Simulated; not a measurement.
# Timings for Al2H4Br2: r²SCAN, CCSD(T) and more

Al2H4Br2 has 8 atoms, and is taken here as neutral and with spin multiplicity 1. A run at the CCSD(T)/def2-SVP level (120 basis functions) needed 8.1 s, on 2 threads of an Intel Xeon 6975P-C (Granite Rapids).

Neighbour distances: Al–Br 2.24 Å, Al–Al 2.59 Å, Al–H 1.58 to 1.76 Å. Single points, computed with an electronic-structure code. Each one ran with 2 threads of an Intel Xeon 6975P-C (Granite Rapids).
- PBE0 (def2-TZVPD, 236 functions; also forces): 7.8 s; energy −5634.90152 hartree, HOMO–LUMO gap 7.38 eV, dipole 1.66 D
- MP2 (def2-TZVPP, 236 functions; 28 frozen orbitals): 5.1 s; energy −5631.89183 hartree, correlation energy −0.72794 hartree
- CCSD(T) (def2-SVP, 120 functions; 28 frozen orbitals): 8.1 s; energy −5631.01447 hartree, correlation energy −0.65267 hartree

No ratio to PBE0/def2-TZVPD is drawn for MP2/def2-TZVPP or CCSD(T)/def2-SVP, since the runs differ in settings.

Another geometry was used too. Neighbour distances: Al–Br 2.23 Å, Al–Al 2.67 Å, Al–H 1.54 to 1.85 Å. Single point, computed with an electronic-structure code. Settings: def2-SVP (120 functions); no search from other starts. r²SCAN-D4 took 1.3 s on 2 threads of an Intel Xeon 6975P-C (Granite Rapids). Result: energy −5634.86420 hartree, HOMO–LUMO gap 6.10 eV.

The CCSD(T)/def2-SVP run was launched with `dft run input.yaml --threads 2 --pin off --max-ram 5220MiB --events-out events.jsonl --progress --plain --runs-dir runs`.

Times are wall-clock times, each measured once on a host shared with other jobs, which makes it rough. The program was a development build of December 2026, and later builds may differ in speed. Unless noted, its times include a search for a lower state from other starts. Results belong to these settings; their convergence is not shown here.
